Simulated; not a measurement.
# Timings for C4H3F2NO: HF and r²SCAN

C4H3F2NO (SMILES FC(F)c1ccno1) has 11 atoms, and is taken here as neutral and with spin multiplicity 1. A run at the r²SCAN-D4/def2-SVP level (127 basis functions) took 3.9 s, on 2 threads of an Intel Xeon. Every run below took under ten seconds.

Neighbour distances include: C–F 1.35 Å, N–O 1.34 Å, C–O 1.34 Å, C–N 1.30 Å. Single points, run with an electronic-structure code. Each run used 2 threads of an Intel Xeon.
- r²SCAN-D4 (def2-SVP, 127 functions; no search from other starts): 3.9 s; energy −483.22359 hartree
- HF (STO-3G, 43 functions): 1.1 s; energy −474.97513 hartree

No cost ratio is given, since the runs differ in settings.

The r²SCAN-D4/def2-SVP run was launched with `dft run input.yaml --threads 2 --pin off --max-ram 4350MiB --events-out events.jsonl --progress --plain --runs-dir runs`.

Each time is the wall time of a single run on a host shared with other jobs, which makes it rough. The program was a development build of December 2026, and later builds may differ in speed. Unless noted, its times include a search for a lower state from other starts. The results hold for the settings shown, and need not be converged.
